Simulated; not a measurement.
# What PBEsol and HSE06 cost for Mg7CdTe8

The system is a periodic cell of composition Mg7CdTe8. A run at the HSE06 level (96 atoms, 1×1×1 shifted k mesh) took 4.3 min, on one NVIDIA GB300 GPU and 8 threads of an Arm Neoverse V2.

Cell: 96 atoms, space group P1, edges of 13.678, 15.807 and 14.859 Å, angles of 90°, 33.47 Å³ per atom. Single point with forces, populations and analysis of states, run with an electronic-structure code. Settings: plane waves to 420 eV with PAW; a 1×1×1 shifted k mesh; no spin polarisation; symmetry off. HSE06 took 4.3 min on one NVIDIA GB300 GPU and 8 threads of an Arm Neoverse V2. Result: gap 3.70 eV, largest force 0.116 eV/Å.

Starting cell: 96 atoms, space group P1, edges of 13.692, 15.810 and 14.851 Å, angles of 90°, 33.49 Å³ per atom. Relaxation of the atoms and part of the cell, run with an electronic-structure code. Further output: populations. Settings: plane waves to 420 eV with PAW; a 1×1×1 shifted k mesh; no spin polarisation; symmetry off. PBEsol took 18 s on one NVIDIA GB300 GPU and 8 threads of an Arm Neoverse V2. Result: relaxed volume 33.47 Å³/atom, gap 2.75 eV.

The HSE06 run was launched with `dft run in.yaml --threads 8 --pin off --max-ram 118750MiB --runs-dir r --events-out ev --progress --plain --backend cuda --devices 0,`.

Each time is the wall time of a single run on a host shared with other jobs, which makes it rough. Other jobs may have used the GPU too. The program was a development build of December 2026, and later builds may differ in speed. Gaps are read on the k mesh, which can miss the band edges. The results hold for the settings shown, and need not be converged.
